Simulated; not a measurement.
# Timings for C2H2SiSn: r²SCAN, CCSD(T) and more

C2H2SiSn (SMILES C1=[CH][Sn]#[Si]1) has 6 atoms, and is taken here as neutral and with spin multiplicity 1. A run at the CCSD(T)/def2-TZVP level (161 basis functions) finished in 41 s, on 2 threads of an Arm Neoverse V1. Every run below took under a minute.

Neighbour distances include: Sn–Si 2.69 Å, Sn–C 2.17 Å, Si–C 1.86 Å, C–C 1.38 Å. Single points, computed with an electronic-structure code. Settings: core potential. Hardware for each run: 2 threads of an Arm Neoverse V1.
- PBE0 (def2-TZVPD, 191 functions; also forces): 6.3 s; energy −580.95785 hartree, HOMO–LUMO gap 3.34 eV, dipole 1.20 D
- CCSD(T) (def2-TZVP, 161 functions; 11 frozen orbitals): 41 s; energy −579.89760 hartree, correlation energy −0.76974 hartree

No ratio is drawn from the two times, since the runs differ in settings.

Another geometry was used too. Neighbour distances include: Sn–Si 2.63 Å, Sn–C 2.15 Å, Si–C 1.88 Å, C–C 1.36 Å. Single point, computed with an electronic-structure code. Settings: def2-SVP (82 functions); no search from other starts; core potential. r²SCAN-D4 took 1.9 s on 2 threads of an Arm Neoverse V1. Result: energy −580.97102 hartree.

The CCSD(T)/def2-TZVP run was launched with `dft run input.yaml --threads 2 --pin off --max-ram 4350MiB --events-out events.jsonl --progress --plain --runs-dir runs`.

Each time is the wall time of a single run on a shared host, where other jobs can slow it. The times of the program are those of a development build of December 2026. Unless noted, its times include a search for a lower state from other starts. The results hold for the settings shown, and need not be converged.
